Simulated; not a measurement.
# C4H7F at 2 levels of theory: results, times and hardware

C4H7F (SMILES [CH2+][C](F)CC) has 12 atoms, and is taken here with a charge of +1 and with spin multiplicity 2. A run at the r²SCAN-D4/def2-SVP level (105 basis functions) took 2.6 s, on 2 threads of an Intel Xeon at 2.7 GHz. Every run below took under ten seconds.

Neighbour distances: C–F 1.32 Å, C–C 1.37 to 1.50 Å, C–H 1.08 to 1.11 Å. Single points, computed with an electronic-structure code. Settings: unrestricted. Each one ran with 2 threads of an Intel Xeon at 2.7 GHz.
- r²SCAN-D4 (def2-SVP, 105 functions; no search from other starts): 2.6 s; energy −255.78604 hartree
- HF (STO-3G, 32 functions): 0.33 s; energy −251.45382 hartree

No ratio is drawn from the two times, since the runs differ in settings.

The r²SCAN-D4/def2-SVP run was launched with `dft run input.yaml --threads 2 --pin off --max-ram 4350MiB --events-out events.jsonl --progress --plain --runs-dir runs`.

Times are wall-clock times, each measured once on a shared host, where other jobs can slow it. The program was a development build of December 2026, and later builds may differ in speed. Unless noted, its times include a search for a lower state from other starts. Results belong to these settings; their convergence is not shown here.
